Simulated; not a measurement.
# What HF and r²SCAN cost for CHFINaSi

CHFINaSi has 6 atoms, and is taken here as neutral and with spin multiplicity 1. A run at the r²SCAN-D4/def2-SVP level (92 basis functions) finished in 4.5 s, on 1 thread of an Arm Neoverse V1. Every run below took under ten seconds.

Neighbour distances include: Na–I 2.84 Å, Na–Si 2.97 Å, Si–C 1.77 Å, Na–F 1.98 Å. Single points, run with an electronic-structure code. Each run used 1 thread of an Arm Neoverse V1.

| Method | Basis | Energy (hartree) | Wall time | Notes |
| --- | --- | --- | --- | --- |
| r²SCAN-D4 | def2-SVP (92 functions) | −887.75667 | 4.5 s | no search from other starts; core potential |
| HF | STO-3G (56 functions) | −7432.15107 | 0.82 s |  |

No cost ratio is given, since the runs differ in settings.

The r²SCAN-D4/def2-SVP run was launched with `dft run input.yaml --threads 1 --pin off --max-ram 2610MiB --events-out events.jsonl --progress --plain --runs-dir runs`.

Times are wall-clock times, each measured once on a host shared with other jobs, which makes it rough. The program was a development build of December 2026, and later builds may differ in speed. Unless noted, its times include a search for a lower state from other starts. The results hold for the settings shown, and need not be converged.
